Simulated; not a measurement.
The cost of calculations on AlSnSiH6

AlSnSiH6 (SMILES [AlH2][SnH][SiH3]) has 9 atoms, and is taken here as neutral and with spin multiplicity 2. A run at the CCSD(T)/def2-SVP level (92 basis functions) needed 14 s, on 2 threads of an Arm Neoverse V2. Every run below took under a minute.

Neighbour distances include: Sn–Si 2.56 Å, Al–Sn 2.58 Å, Sn–H 1.72 Å, Si–H 1.49 to 1.50 Å. Single points, run with an electronic-structure code. Settings: unrestricted; core potential. Hardware for each run: 2 threads of an Arm Neoverse V2.

Method   Basis                       Energy (hartree)  Correlation energy (hartree)  Dipole (D)  Wall time  Notes
PBE0     def2-TZVPD (196 functions)  −749.57182        –                             0.23        12 s       also forces
MP2      def2-TZVPP (218 functions)  −748.21319        −0.52362                      –           6.6 s      14 frozen orbitals
CCSD(T)  def2-SVP (92 functions)     −747.82521        −0.33155                      –           14 s       14 frozen orbitals

No ratio to PBE0/def2-TZVPD is drawn for MP2/def2-TZVPP or CCSD(T)/def2-SVP, since the runs differ in settings.

The CCSD(T)/def2-SVP run was launched with:
    dft run input.yaml --threads 2 --pin off --max-ram 4350MiB --events-out events.jsonl --progress --plain --runs-dir runs

Each time is the wall time of a single run on a shared host, where other jobs can slow it. The times of the program are those of a development build of December 2026. Unless noted, its times include a search for a lower state from other starts. The results hold for the settings shown, and need not be converged.
